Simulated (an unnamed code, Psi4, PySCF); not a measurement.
# How long does CCSD(T) take for InHSF2?

InHSF2 (SMILES [F][In]([F])[SH]) has 5 atoms, and is taken here as neutral and with spin multiplicity 1. A run at the CCSD(T)/def2-TZVPP level (168 basis functions) needed 31 s in the unnamed code, on 4 threads of an Arm Neoverse V2.

Neighbour distances: In–S 2.34 Å, In–F 1.93 Å, S–H 1.35 Å. Single points, computed with the unnamed code. Settings: core potential. Each one ran with 4 threads of an Arm Neoverse V2.

| Method | Basis | Energy (hartree) | Correlation energy (hartree) | HOMO–LUMO gap (eV) | Dipole (D) | Wall time | Notes |
| --- | --- | --- | --- | --- | --- | --- | --- |
| BLYP-D4 | def2-TZVPP (168 functions) | −788.76611 | – | 3.61 | – | 1.1 s |  |
| revPBE-D4 | def2-TZVPP (168 functions) | −788.73139 | – | 3.81 | – | 0.95 s |  |
| B97M-V | def2-TZVPP (168 functions) | −788.64114 | – | 4.22 | – | 3.7 s |  |
| r²SCAN-D4 | def2-TZVPP (168 functions) | −788.77824 | – | 4.26 | 2.72 | 2.2 s | also forces |
| HF | def2-mTZVPP (116 functions) | −786.38594 | – | – | – | 0.35 s |  |
| HSE06-D4 | def2-TZVPP (168 functions) | −788.46854 | – | 5.13 | – | 1.4 s |  |
| PBE0-D4 | def2-TZVPP (168 functions) | −788.48518 | – | 5.91 | – | 1.4 s |  |
| r²SCANh-D4 | def2-TZVPP (168 functions) | −788.74947 | – | 5.05 | – | 2.4 s |  |
| B2PLYP | def2-TZVPP (168 functions) | −788.37059 | – | – | – | 2.5 s | 11 frozen orbitals |
| MP2 | def2-QZVPP (296 functions) | −787.63402 | −1.21150 | – | – | 4.8 s | 11 frozen orbitals |
| RPA@PBE | def2-TZVPP (168 functions) | −787.75845 | −1.43084 | – | – | 2.9 s | 11 frozen orbitals |
| CCSD(T) | def2-TZVPP (168 functions) | −787.39547 | −0.99609 | – | – | 31 s | 11 frozen orbitals |

On like hardware and at like settings, B2PLYP/def2-TZVPP took about 2.3 times as long as BLYP-D4/def2-TZVPP, RPA@PBE/def2-TZVPP about 2.8 times and CCSD(T)/def2-TZVPP about 29 times. No ratio to BLYP-D4/def2-TZVPP is drawn for r²SCAN-D4/def2-TZVPP or MP2/def2-QZVPP, since the runs differ in settings.

Neighbour distances: In–S 2.34 Å, In–F 1.93 Å, S–H 1.35 Å. Single points, run with PySCF 2.14.0. Settings: def2-TZVPP (168 functions); density fitting; core potential. Each one ran with 2 threads of an Intel Xeon Platinum 8375C (Ice Lake).

| Method | Energy (hartree) | Correlation energy (hartree) | HOMO–LUMO gap (eV) | Dipole (D) | Notes |
| --- | --- | --- | --- | --- | --- |
| PBE-D4 | −788.46155 | – | 3.75 | 2.69 |  |
| r²SCAN-D4 | −788.77836 | – | 4.27 | 2.71 |  |
| PBE0-D4 | −788.48523 | – | 5.91 | 2.78 |  |
| B2PLYP | −788.37053 | – | – | – | 11 frozen orbitals |
| MP2 | −787.35533 | −0.95610 | – | – | 11 frozen orbitals |
| CCSD(T) | −787.39558 | −0.99635 | – | – | 11 frozen orbitals |

MP2 gives 96 % of the correlation energy of CCSD(T).

Neighbour distances: In–S 2.34 Å, In–F 1.93 Å, S–H 1.35 Å. Single points, run with Psi4 1.11. Settings: density fitting; core potential. Each one ran with 2 threads of an Intel Xeon 6975P-C (Granite Rapids).

| Method | Basis | Energy (hartree) | Correlation energy (hartree) | HOMO–LUMO gap (eV) | Dipole (D) | Notes |
| --- | --- | --- | --- | --- | --- | --- |
| PBE-D4 | def2-TZVPP (168 functions) | −788.46156 | – | 3.74 | 2.70 |  |
| r²SCAN-D4 | def2-TZVPP (168 functions) | −788.77852 | – | 4.26 | 2.73 |  |
| B3LYP-D4 | def2-TZVPP (168 functions) | −788.90255 | – | 5.32 | 2.87 |  |
| MP2 | def2-QZVPP (296 functions) | −787.63356 | −1.21121 | – | – | 11 frozen orbitals; density fitting for correlation |
| CCSD(T) | def2-TZVPP (168 functions) | −787.39597 | −0.99672 | – | – | 11 frozen orbitals; density fitting for correlation |

No ratio to PBE-D4/def2-TZVPP is drawn for the higher levels, since the runs differ in settings.

The CCSD(T)/def2-TZVPP (unnamed code) run was launched with `dft run in.yaml --threads 4 --pin off --events-out ev --progress --plain --max-ram 10444MiB`.

Times are wall-clock times, each measured once on a shared host, where other jobs can slow it. The times of the unnamed code are those of a development build of December 2026. Unless noted, its times include a search for a lower state from other starts. Results belong to these settings; their convergence is not shown here.
